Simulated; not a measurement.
# What PBE and CCSD(T) cost for Hf2Te3

Hf2Te3 has 5 atoms, and is taken here as neutral and with spin multiplicity 1. A run at the CCSD(T)/def2-SVP level (142 basis functions) finished in 68 s, on 4 threads of an Intel Xeon Platinum 8488C (Sapphire Rapids), building on an earlier run. Every run below took under five minutes.

Neighbour distances: Hf–Hf 2.56 Å, Hf–Te 2.77 to 2.95 Å, Te–Te 2.77 Å. Single points, computed with an electronic-structure code. Settings: no search from other starts; core potential; started from an earlier run. Each run used 4 threads of an Intel Xeon Platinum 8488C (Sapphire Rapids).

| Method | Basis | Energy (hartree) | Correlation energy (hartree) | HOMO–LUMO gap (eV) | Dipole (D) | Wall time | Notes |
| --- | --- | --- | --- | --- | --- | --- | --- |
| PBE-D4 | def2-TZVP (230 functions) | −900.27212 | – | 0.30 | 2.55 | 4.2 s | also forces |
| B97M-V | def2-TZVP (230 functions) | −900.18818 | – | 0.56 | – | 11 s |  |
| r²SCAN-D4 | def2-TZVP (230 functions) | −900.58357 | – | 0.51 | – | 11 s |  |
| B3LYP-D4 | def2-TZVP (230 functions) | −900.51575 | – | 1.49 | – | 6.5 s |  |
| PBE0-D4 | def2-TZVP (230 functions) | −900.24170 | – | 1.79 | – | 7.0 s |  |
| PBE-QIDH | def2-TZVP (230 functions) | −899.57062 | – | – | – | 10 s | 12 frozen orbitals |
| MP2 | def2-TZVP (230 functions) | −898.05111 | −2.04241 | – | – | 9.5 s | 12 frozen orbitals |
| CCSD(T) | def2-SVP (142 functions) | −896.83023 | −0.88168 | – | – | 68 s | 12 frozen orbitals |

No ratio to PBE-D4/def2-TZVP is drawn for the higher levels, since the runs differ in settings.

The CCSD(T)/def2-SVP run was launched with `dft run in.yaml --threads 4 --pin off --events-out ev --progress --plain --max-ram 4787MiB`.

Each time is the wall time of a single run on a shared host, where other jobs can slow it. The program was a development build of December 2026, and later builds may differ in speed. Results belong to these settings; their convergence is not shown here.
